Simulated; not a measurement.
# What PBE and HSE06 cost for In3O3F3

In3O3F3 has 9 atoms, and is taken here with a charge of +1 and with spin multiplicity 2. A run at the HSE06-D4/def2-TZVP level (336 basis functions) needed 4.6 s, on one NVIDIA H100 GPU and 2 threads of an AMD EPYC 7R13 (Zen 3), building on an earlier run.

Neighbour distances: In–In 3.47 Å, In–F 1.95 Å, In–O 2.00 Å. Single points, run with an electronic-structure code. Settings: def2-TZVP (336 functions); unrestricted; no search from other starts; core potential. Each run used one NVIDIA H100 GPU and 2 threads of an AMD EPYC 7R13 (Zen 3).

| Method | Energy (hartree) | Wall time | Notes |
| --- | --- | --- | --- |
| PBE-D4 | −1095.16921 | 6.5 s | started from an earlier run |
| HSE06-D4 | −1095.08555 | 4.6 s | started from an earlier run |
| PBE0-D4 | −1095.10965 | 12 s |  |

No ratio to PBE-D4 is drawn for HSE06-D4 or PBE0-D4, because of different settings or a start from an earlier run.

The HSE06-D4 run was launched with `dft run in.yaml --threads 2 --pin off --events-out ev --progress --plain --max-ram 20480MiB --backend cuda --devices 0, --max-vram 18GiB`.

Times are wall-clock times, each measured once on a shared host, where other jobs can slow it. Other jobs may have used the GPU too. The program was a development build of December 2026, and later builds may differ in speed. The results hold for the settings shown, and need not be converged.
